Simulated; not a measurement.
HfNH2Br2Cl: results and run times by method

HfNH2Br2Cl (SMILES [NH2][Hf]([Cl])([Br])[Br]) has 7 atoms, and is taken here as neutral and with spin multiplicity 1. A run at the CCSD(T)/def2-SVP level (138 basis functions) needed 28 s, on 4 threads of an Arm Neoverse V2.

Neighbour distances: Hf–Br 2.50 Å, Hf–Cl 2.33 Å, Hf–N 1.99 Å, N–H 1.01 Å. Single points, run with an electronic-structure code. Settings: core potential. Each one ran with 4 threads of an Arm Neoverse V2.

Method     Basis                       Energy (hartree)  Correlation energy (hartree)  HOMO–LUMO gap (eV)  Dipole (D)  Wall time  Notes
LDA        def2-TZVPP (253 functions)  −5703.65419       –                             4.17                –           1.8 s
revPBE-D4  def2-TZVPP (253 functions)  −5712.33911       –                             4.26                –           3.0 s
B97M-V     def2-TZVPP (253 functions)  −5711.78076       –                             4.85                –           15 s
r²SCAN-D4  def2-TZVPP (253 functions)  −5712.76326       –                             4.75                2.76        8.5 s      also forces
HSE06-D4   def2-TZVPP (253 functions)  −5712.00371       –                             5.61                –           6.5 s
LC-ωPBE    def2-TZVPP (253 functions)  −5711.96571       –                             11.36               –           4.1 s
PBE0-D4    def2-TZVPP (253 functions)  −5712.00654       –                             6.39                –           6.0 s
B2PLYP     def2-TZVPP (253 functions)  −5711.78447       –                             –                   –           9.0 s      24 frozen orbitals
MP2        def2-TZVPP (253 functions)  −5709.04462       −1.26865                      –                   –           4.9 s      24 frozen orbitals
RPA@PBE    def2-TZVPP (253 functions)  −5709.61022       −1.91462                      –                   –           8.0 s      24 frozen orbitals
CCSD(T)    def2-SVP (138 functions)    −5707.92803       −1.02779                      –                   –           28 s       24 frozen orbitals

On like hardware and at like settings, B2PLYP/def2-TZVPP took about 5.0 times as long as LDA/def2-TZVPP, MP2/def2-TZVPP about 2.7 times and RPA@PBE/def2-TZVPP about 4.5 times. No ratio to LDA/def2-TZVPP is drawn for r²SCAN-D4/def2-TZVPP or CCSD(T)/def2-SVP, since the runs differ in settings.

The CCSD(T)/def2-SVP run was launched with:
    dft run in.yaml --threads 4 --pin off --events-out ev --progress --plain --max-ram 10444MiB

Times are wall-clock times, each measured once on a host shared with other jobs, which makes it rough. The times of the program are those of a development build of December 2026. Unless noted, its times include a search for a lower state from other starts. Results belong to these settings; their convergence is not shown here.
